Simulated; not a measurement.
# The cost of calculations on LiZr2N3

The system is a crystal of composition LiZr2N3. A relaxation of cell and atoms at the r²SCAN level (12 atoms, 6×6×1 k mesh) needed 89 s, on 1 thread of an Arm Neoverse V2. Every run below took under five minutes.

Starting cell: 12 atoms, space group P6_3/mmc, edges of 3.207, 3.207 and 18.490 Å, angles of 90°, 90° and 120°, 13.72 Å³ per atom. Relaxations of cell and atoms, run with an electronic-structure code. Settings: a 6×6×1 k mesh; no spin polarisation. Each one ran with 1 thread of an Arm Neoverse V2.
- PBE (plane waves to 420 eV with PAW): 36 s; relaxed volume 12.16 Å³/atom, gap 1.71 eV
- r²SCAN (plane waves to 500 eV with PAW): 89 s; relaxed volume 12.09 Å³/atom, gap 2.10 eV

No ratio is drawn from the two times, since the runs differ in settings.

The r²SCAN run was launched with `dft run input.yaml --threads 1 --pin off --max-ram 3072MiB --backend cpu --events-out ev --progress --plain --runs-dir out`.

Each time is the wall time of a single run on a host shared with other jobs, which makes it rough. The times of the program are those of a development build of December 2026. Gaps are read on the k mesh, which can miss the band edges. The results hold for the settings shown, and need not be converged.
